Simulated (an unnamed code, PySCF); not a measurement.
# How long does B2GP-PLYP take for C5H10?

C5H10 (SMILES [CH2][CH+]C(C)C) has 15 atoms, and is taken here with a charge of +1 and with spin multiplicity 2. A run at the B2GP-PLYP/def2-mTZVPP level (145 basis functions) needed 11 s in the unnamed code, on 4 threads of an Arm Neoverse V1.

Neighbour distances: C–C 1.40 to 1.60 Å, C–H 1.10 Å. Single point, run with PySCF 2.14.0 (with in-house routines). Settings: def2-TZVP (215 functions); unrestricted; density fitting; ωB97X-D3(BJ). Result: energy −196.37608 hartree.

Another geometry was used too. Neighbour distances: C–C 1.33 to 1.53 Å, C–H 1.08 to 1.10 Å. Single point with forces, computed with the unnamed code. Settings: def2-mTZVPP (145 functions); unrestricted; no search from other starts. B2GP-PLYP (5 frozen orbitals) took 11 s on 4 threads of an Arm Neoverse V1. Result: energy −195.96242 hartree.

The B2GP-PLYP/def2-mTZVPP run was launched with `dft run in.yaml --threads 4 --pin off --events-out ev --progress --plain --max-ram 10444MiB`.

Times are wall-clock times, each measured once on a shared host, where other jobs can slow it. The unnamed code was a development build of December 2026, and later builds may differ in speed. The results hold for the settings shown, and need not be converged.
